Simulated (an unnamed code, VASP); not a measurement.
# Ti25O48: PBEsol and HSE06

The system is a supercell of composition Ti25O48 with a charge of +4 per cell. A run at the HSE06 level (73 atoms, 1×1×1 shifted k mesh) took 16 s in the unnamed code, on one NVIDIA GB200 GPU and 8 threads of an Arm Neoverse V2.

Cell: 73 atoms, edges of 9.183, 9.183 and 8.817 Å, angles of 90°, 10.18 Å³ per atom. Single point with forces, populations and analysis of states, computed with the unnamed code. Settings: plane waves to 420 eV with PAW; a 1×1×1 shifted k mesh; no spin polarisation; symmetry off. HSE06 took 16 s on one NVIDIA GB200 GPU and 8 threads of an Arm Neoverse V2. Result: gap 3.78 eV, largest force 0.386 eV/Å.

The cell is the same as above. Single point with forces and stress, run with VASP 6.6.1. Settings: plane waves to 520 eV with PAW (O, Ti_sv); a 1×1×1 shifted k mesh; no spin polarisation; symmetry off; PBEsol. Result: largest force 0.110 eV/Å.

The HSE06 run was launched with `dft run in.yaml --threads 8 --pin off --max-ram 118750MiB --runs-dir r --events-out ev --progress --plain --backend cuda --devices 0, --max-vram 170GiB`.

Times are wall-clock times, each measured once on a shared host, where other jobs can slow it. Other jobs may have used the GPU too. The times of the unnamed code are those of a development build of December 2026. Gaps lie between the cell's highest filled and lowest empty level on the k mesh. The 1×1×1 mesh is coarse, and a denser one would cost more. Results belong to these settings; their convergence is not shown here.
